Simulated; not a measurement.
Cs3As: results and run times by method

The system is a crystal of composition Cs3As. A run at the r²SCAN level (8 atoms, 6×6×4 k mesh) finished in 73 s, on 1 thread of an Intel Xeon Platinum 8259CL (Cascade Lake). Every run below took under five minutes.

Cell: 8 atoms, space group P6_3/mmc, edges of 6.434, 6.434 and 11.372 Å, angles of 90°, 90° and 120°, 50.97 Å³ per atom. Single points with forces and stress, run with an electronic-structure code. Settings: no spin polarisation. Hardware for each run: 1 thread of an Intel Xeon Platinum 8259CL (Cascade Lake).

Method  Basis        k mesh  Gap (eV)  Pressure (GPa)  Largest force (eV/Å)  Wall time
PBE     PAW, 420 eV  6×6×2   none      0.0             0.001                 23 s
r²SCAN  PAW, 500 eV  6×6×4   none      −0.4            0.050                 73 s

No cost ratio is given, since the runs differ in settings.

The r²SCAN run was launched with:
    dft run input.yaml --threads 1 --pin off --max-ram 2560MiB --backend cpu --events-out ev --progress --plain --runs-dir out

Each time is the wall time of a single run on a shared host, where other jobs can slow it. The program was a development build of December 2026, and later builds may differ in speed. Results belong to these settings; their convergence is not shown here.
